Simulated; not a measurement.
# C4H9NSi at 2 levels of theory: results, times and hardware

C4H9NSi (SMILES C=C=CC[SiH2]N) has 15 atoms, and is taken here as neutral and with spin multiplicity 1. A geometry optimisation at the B3LYP/STO-3G level (43 basis functions) needed 98 s, on 1 thread of an Arm Neoverse V1. Every run below took under five minutes.

Neighbour distances at the start include: Si–N 1.70 Å, Si–C 1.89 Å, C–C 1.29 to 1.52 Å, Si–H 1.50 to 1.52 Å. Geometry optimisations, run with an electronic-structure code.

| Method | Basis | Energy (hartree) | Dipole (D) | Wall time | Hardware |
| --- | --- | --- | --- | --- | --- |
| PBE | def2-SVP (133 functions) | −501.36505 | 0.90 | 37 s | 2 threads, Intel Xeon Platinum 8488C (Sapphire Rapids) |
| B3LYP | STO-3G (43 functions) | −496.04838 | 1.49 | 98 s | 1 thread, Arm Neoverse V1 |

No cost ratio is given, since the runs differ in hardware and settings.

The B3LYP/STO-3G run was launched with `dft run input.yaml --threads 1 --pin off --max-ram 2048MiB --backend cpu --events-out ev --progress --plain --runs-dir out`.

Times are wall-clock times, each measured once on a shared host, where other jobs can slow it. The times of the program are those of a development build of December 2026. Unless noted, its times include a search for a lower state from other starts. Results belong to these settings; their convergence is not shown here.
